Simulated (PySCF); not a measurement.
Timings for CH6BF3P2Si: PBE0 and B3LYP

CH6BF3P2Si (SMILES BP[SiH](P)C(F)(F)F) has 14 atoms, and is taken here as neutral and with spin multiplicity 1. An NMR calculation at the B3LYP/pcSseg-1 level (187 basis functions) needed 26 s in PySCF, on 1 thread of an Arm Neoverse V2. Every run below took under a minute.

Neighbour distances include: Si–P 2.22 to 2.24 Å, B–P 1.83 Å, Si–C 1.95 Å, C–F 1.34 to 1.35 Å. NMR calculations with field gradients, computed with PySCF 2.14.0 (with in-house routines). Settings: pcSseg-1 (187 functions); density fitting. Each one ran with 1 thread of an Arm Neoverse V2.

Method  Mean C shielding (ppm)  Mean H shielding (ppm)  HOMO–LUMO gap (eV)  Wall time  Notes
B3LYP   39.4                    27.05                   5.46                26 s
PBE0    47.3                    26.78                   5.85                35 s       also fields on a grid

No ratio is drawn from the two times, since the runs differ in settings.

Each time is the wall time of a single run on a shared host, where other jobs can slow it. The results hold for the settings shown, and need not be converged.
